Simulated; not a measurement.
What PBE and PBE0 cost for ZrH4O4

ZrH4O4 has 9 atoms, and is taken here as neutral and with spin multiplicity 3, which need not be its ground state. A run at the PBE0-D4/def2-TZVP level (188 basis functions) finished in 5.5 s, on 4 threads of an Arm Neoverse V1. Every run below took under ten seconds.

Neighbour distances: Zr–O 1.92 to 2.30 Å, O–O 1.48 Å, Zr–H 1.88 Å, O–H 0.97 to 0.98 Å. Single points, computed with an electronic-structure code. Settings: def2-TZVP (188 functions); unrestricted; no search from other starts; core potential. Each run used 4 threads of an Arm Neoverse V1.

Method     Energy (hartree)  Wall time  Notes
PBE-D4     −350.14932        3.4 s      started from an earlier run
r²SCAN-D4  −350.31981        8.0 s      started from an earlier run
PBE0-D4    −350.09732        5.5 s

No ratio to PBE-D4 is drawn for r²SCAN-D4 or PBE0-D4, because of different settings or a start from an earlier run.

The PBE0-D4 run was launched with:
    dft run in.yaml --threads 4 --pin off --events-out ev --progress --plain --max-ram 3916MiB

Times are wall-clock times, each measured once on a shared host, where other jobs can slow it. The program was a development build of December 2026, and later builds may differ in speed. Results belong to these settings; their convergence is not shown here.
